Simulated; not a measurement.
# Timings for C6H5NS: r²SCAN, CCSD(T) and more

C6H5NS (SMILES C#Cc1sccc1N) has 13 atoms, and is taken here as neutral and with spin multiplicity 1. A run at the CCSD(T)/def2-SVP level (141 basis functions) finished in 58 s, on 2 threads of an Arm Neoverse V2. Every run below took under a minute.

Neighbour distances include: C–S 1.72 to 1.76 Å, C–N 1.38 Å, C–C 1.22 to 1.43 Å, N–H 1.01 Å. Single points, run with an electronic-structure code. Each run used 2 threads of an Arm Neoverse V2.
- MP2 (def2-TZVPP, 329 functions; 12 frozen orbitals): 22 s; energy −683.44837 hartree, correlation energy −1.31457 hartree
- CCSD(T) (def2-SVP, 141 functions; 12 frozen orbitals): 58 s; energy −682.83496 hartree, correlation energy −1.16087 hartree

No cost ratio is given, since the runs differ in settings.

Another geometry was used too. Neighbour distances include: C–S 1.72 to 1.75 Å, C–N 1.38 Å, C–C 1.20 to 1.42 Å, N–H 1.01 Å. Single point, computed with an electronic-structure code. Settings: def2-SVP (141 functions); no search from other starts. r²SCAN-D4 took 3.9 s on 2 threads of an Arm Neoverse V2. Result: energy −683.99015 hartree, HOMO–LUMO gap 3.48 eV.

The CCSD(T)/def2-SVP run was launched with `dft run input.yaml --threads 2 --pin off --max-ram 5220MiB --events-out events.jsonl --progress --plain --runs-dir runs`.

Each time is the wall time of a single run on a host shared with other jobs, which makes it rough. The program was a development build of December 2026, and later builds may differ in speed. Unless noted, its times include a search for a lower state from other starts. The results hold for the settings shown, and need not be converged.
